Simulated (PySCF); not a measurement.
How long does B3LYP take for C7H9F3O2?

C7H9F3O2 (SMILES COC1C(=O)CCC1C(F)(F)F) has 21 atoms, and is taken here as neutral and with spin multiplicity 1. An NMR calculation at the B3LYP/pcSseg-1 level (249 basis functions) took 48 s in PySCF, on 1 thread of an Intel Xeon Platinum 8581C (Emerald Rapids). Every run below took under a minute.

Neighbour distances: C–F 1.34 Å, C–O 1.20 to 1.42 Å, C–C 1.51 to 1.54 Å, C–H 1.09 to 1.10 Å. NMR calculation, computed with PySCF 2.14.0 (with in-house routines). Settings: pcSseg-1 (249 functions); density fitting; continuum solvent, cyclohexane. B3LYP took 48 s on 1 thread of an Intel Xeon Platinum 8581C (Emerald Rapids). Result: mean C shielding 91.9 ppm, mean H shielding 28.71 ppm, HOMO–LUMO gap 5.47 eV.

The geometry is the same as above. Single point, run with PySCF 2.14.0 (with in-house routines). Settings: pcseg-1 (213 functions); density fitting; continuum solvent, cyclohexane. OLYP took 15 s on 1 thread of an Intel Xeon Platinum 8581C (Emerald Rapids). Result: energy −721.75558 hartree, HOMO–LUMO gap 3.41 eV, dipole 1.74 D.

Each time is the wall time of a single run on a host shared with other jobs, which makes it rough. Results belong to these settings; their convergence is not shown here.
